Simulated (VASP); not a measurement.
# How long does r²SCAN take for CeIr?

The system is a crystal of composition CeIr. A run at the r²SCAN level (2 atoms, 10×10×10 k mesh) needed 14 min in VASP, with 1 MPI rank on an AMD EPYC 7R13 (Zen 3).

Cell: 2 atoms, space group Pm-3m, edges of 3.497 Å, angles of 90°, 21.38 Å³ per atom. Single points with populations, run with VASP 6.6.1. Settings: spin-polarised.

| Method | Basis | k mesh | Gap (eV) | Pressure (GPa) | Net moment (μB) | Wall time | Hardware |
| --- | --- | --- | --- | --- | --- | --- | --- |
| PBE | PAW (Ce, Ir), 520 eV | 6×6×6 | none | −0.1 | 0.44 | 37 s | 1 MPI rank, Intel Xeon 6975P-C (Granite Rapids) |
| r²SCAN | PAW (Ce, Ir), 800 eV | 10×10×10 | none | −1.1 | 0.61 | 14 min | 1 MPI rank, AMD EPYC 7R13 (Zen 3) |

No cost ratio is given, since the runs differ in hardware and settings. The time of r²SCAN includes a first step with PBE, which took 3.3 min. A busy host probably lengthened the run of r²SCAN.

Each step of the r²SCAN run was launched with `mpirun -np 1 vasp_std > vasp.out`.

Times are wall-clock times, each measured once on a host shared with other jobs, which makes it rough. Some runs may not have reached the lowest state. Results belong to these settings; their convergence is not shown here.
